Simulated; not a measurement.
# FeGa31As32 at 2 levels of theory: results, times and hardware

The system is a supercell of composition FeGa31As32 with a charge of −1 per cell. A run at the HSE06 level (64 atoms, 1×1×1 shifted k mesh) took 2.9 min, on one NVIDIA H100 GPU and 11 threads of an AMD EPYC 7R13 (Zen 3).

Cell: 64 atoms, edges of 11.320 Å, angles of 90°, 22.67 Å³ per atom. Single points with forces, populations and analysis of states, run with an electronic-structure code. Settings: a 1×1×1 shifted k mesh; spin-polarised; symmetry off. Each run used one NVIDIA H100 GPU and 11 threads of an AMD EPYC 7R13 (Zen 3).
- r²SCAN (plane waves to 500 eV with PAW): 14 s; gap 0.82 eV, largest force 0.555 eV/Å, net moment 4.00 μB
- HSE06 (plane waves to 420 eV with PAW): 2.9 min; largest force 0.931 eV/Å

No cost ratio is given, since the runs differ in settings. At one k point in this cell, the results of HSE06 may be off. The forces show that the atoms are well away from equilibrium.

The HSE06 run was launched with `dft run in.yaml --threads 11 --pin off --max-ram 161500MiB --runs-dir r --events-out ev --progress --plain --backend cuda --devices 0, --max-vram 75GiB`.

Each time is the wall time of a single run on a shared host, where other jobs can slow it. Other jobs may have used the GPU too. The times of the program are those of a development build of December 2026. With spin, its times can include a search for a lower state. Gaps lie between the cell's highest filled and lowest empty level on the k mesh. The results hold for the settings shown, and need not be converged.
